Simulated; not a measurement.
# CH6FN2: results and run times by method

CH6FN2 (SMILES [H]N=CF.[NH4+]) has 10 atoms, and is taken here with a charge of +1 and with spin multiplicity 1. A run at the r²SCAN-D4/def2-SVP level (86 basis functions) needed 1.4 s, on 2 threads of an Arm Neoverse V1. Every run below took under ten seconds.

Neighbour distances: C–F 1.31 Å, C–N 1.25 Å, N–H 1.01 to 1.13 Å, C–H 1.09 Å. No bond of normal length joins CH2FN and NH4, which come within 1.50 Å. Single points, run with an electronic-structure code. Each one ran with 2 threads of an Arm Neoverse V1.

| Method | Basis | Energy (hartree) | Wall time | Notes |
| --- | --- | --- | --- | --- |
| r²SCAN-D4 | def2-SVP (86 functions) | −250.50058 | 1.4 s | no search from other starts |
| HF | STO-3G (26 functions) | −246.21814 | 0.10 s |  |

No cost ratio is given, since the runs differ in settings.

The r²SCAN-D4/def2-SVP run was launched with `dft run input.yaml --threads 2 --pin off --max-ram 4350MiB --events-out events.jsonl --progress --plain --runs-dir runs`.

Each time is the wall time of a single run on a shared host, where other jobs can slow it. The program was a development build of December 2026, and later builds may differ in speed. Unless noted, its times include a search for a lower state from other starts. The results hold for the settings shown, and need not be converged.
